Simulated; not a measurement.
# AsS: results and run times by method

AsS has 2 atoms, and is taken here with a charge of +1 and with spin multiplicity 1. A run at the CCSD(T)/def2-QZVPP level (159 basis functions) finished in 9.5 s, on 1 thread of an Arm Neoverse V2. Every run below took under a minute.

Neighbour distances: As–S 1.94 Å. The geometry need not be a minimum. Single points, run with an electronic-structure code.

| Method | Basis | Energy (hartree) | Correlation energy (hartree) | Wall time | Hardware | Notes |
| --- | --- | --- | --- | --- | --- | --- |
| PBE | cc-pVDZ (45 functions) | −2633.24228 | – | 1.2 s | 1 thread, Arm Neoverse V1 | unrestricted |
| revPBE | cc-pVDZ (45 functions) | −2633.49976 | – | 1.2 s | 1 thread, Arm Neoverse V1 | unrestricted |
| r²SCAN | cc-pVDZ (45 functions) | −2633.69897 | – | 3.3 s | 1 thread, Arm Neoverse V1 | unrestricted |
| HF | cc-pVDZ (45 functions) | −2631.42376 | – | 2.6 s | 1 thread, Arm Neoverse V1 | unrestricted |
| B3LYP | cc-pVDZ (45 functions) | −2633.79815 | – | 1.5 s | 1 thread, Arm Neoverse V1 | unrestricted |
| PBE0 | cc-pVDZ (45 functions) | −2633.32660 | – | 1.6 s | 1 thread, Arm Neoverse V1 | unrestricted |
| ωB97M-V | cc-pVDZ (45 functions) | −2633.59951 | – | 5.5 s | 1 thread, Arm Neoverse V1 | unrestricted |
| B2PLYP | cc-pVDZ (45 functions) | −2633.19512 | – | 2.5 s | 1 thread, Arm Neoverse V1 | 19 frozen orbitals; unrestricted |
| MP2 | cc-pVDZ (45 functions) | −2631.65514 | −0.23138 | 3.1 s | 1 thread, AMD EPYC 7B13 (Zen 3) | no frozen orbitals; unrestricted; also forces |
| RPA@PBE | cc-pVDZ (45 functions) | −2631.76015 | −0.36478 | 1.8 s | 1 thread, Arm Neoverse V1 | 19 frozen orbitals; unrestricted |
| SC-NEVPT2(2,2) | cc-pVDZ (45 functions) | −2631.64513 | – | 2.0 s | 1 thread, Arm Neoverse V1 | frozen core |
| CCSD(T) | cc-pVDZ (45 functions) | −2631.67583 | −0.25583 | 0.84 s | 1 thread, Arm Neoverse V1 | 19 frozen orbitals |
| CCSD(T) | def2-QZVPP (159 functions) | −2631.85471 | −0.33561 | 9.5 s | 1 thread, Arm Neoverse V2 | 19 frozen orbitals |
| CCSDT | 6-31G (42 functions) | −2631.30179 | −0.28565 | 12 s | 1 thread, AMD EPYC 7B13 (Zen 3) | 14 frozen orbitals; also forces |
| CCSDT(Q) | cc-pVDZ (45 functions) | −2631.67804 | −0.25804 | 2.4 s | 1 thread, Arm Neoverse V1 | 19 frozen orbitals |
| CCSDTQ | cc-pVDZ (45 functions) | −2631.67784 | −0.25784 | 48 s | 1 thread, Arm Neoverse V1 | 19 frozen orbitals |

At the same numerical settings on the same kind of machine, CCSDTQ/cc-pVDZ took about 24 times as long as SC-NEVPT2(2,2)/cc-pVDZ. No ratio to SC-NEVPT2(2,2)/cc-pVDZ is drawn for CCSD(T)/cc-pVDZ, CCSD(T)/def2-QZVPP or CCSDT/6-31G, because of different hardware or settings or a very short run. ⟨S²⟩ of the unrestricted determinant reaches 0.48, against 0.00 for a pure spin state. CCSDTQ/cc-pVDZ lies 2.01 millihartree below CCSD(T)/cc-pVDZ.

The CCSD(T)/def2-QZVPP run was launched with `dft run in.yaml --threads 1 --pin off --events-out ev --progress --plain --max-ram 2393MiB`.

Times are wall-clock times, each measured once on a shared host, where other jobs can slow it. The program was a development build of December 2026, and later builds may differ in speed. Unless noted, its times include a search for a lower state from other starts. Results belong to these settings; their convergence is not shown here.
